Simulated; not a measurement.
Ge3Cl: results and run times by method

Ge3Cl has 4 atoms, and is taken here as neutral and with spin multiplicity 4, which need not be its ground state. A run at the CCSD(T)/def2-SVP level (114 basis functions) took 22 s, on 4 threads of an Arm Neoverse V2, building on an earlier run.

Neighbour distances: Ge–Ge 2.52 Å, Ge–Cl 2.43 Å. Single points, run with an electronic-structure code. Settings: unrestricted; no search from other starts. Hardware for each run: 4 threads of an Arm Neoverse V2.

Method      Basis                      Energy (hartree)  Correlation energy (hartree)  Wall time  Notes
PBE-D4      def2-TZVP (181 functions)  −6690.10728       –                             2.6 s      started from an earlier run
r²SCAN-D4   def2-TZVP (181 functions)  −6691.15877       –                             8.0 s      started from an earlier run
HF          STO-3G (63 functions)      −6609.75236       –                             1.6 s
PBE0-D4     def2-TZVP (181 functions)  −6690.28537       –                             6.0 s      started from an earlier run
r²SCANh-D4  def2-TZVP (181 functions)  −6691.13131       –                             10 s       started from an earlier run
PBE-QIDH    def2-TZVP (181 functions)  −6689.18603       –                             9.5 s      32 frozen orbitals; started from an earlier run
MP2         def2-TZVP (181 functions)  −6686.44549       −0.84120                      6.5 s      32 frozen orbitals; started from an earlier run
CCSD(T)     def2-SVP (114 functions)   −6685.42550       −0.77256                      22 s       32 frozen orbitals; started from an earlier run

No ratio to PBE-D4/def2-TZVP is drawn for the higher levels, because of different settings or a start from an earlier run.

The CCSD(T)/def2-SVP run was launched with:
    dft run in.yaml --threads 4 --pin off --events-out ev --progress --plain --max-ram 4787MiB

Each time is the wall time of a single run on a shared host, where other jobs can slow it. The program was a development build of December 2026, and later builds may differ in speed. The results hold for the settings shown, and need not be converged.
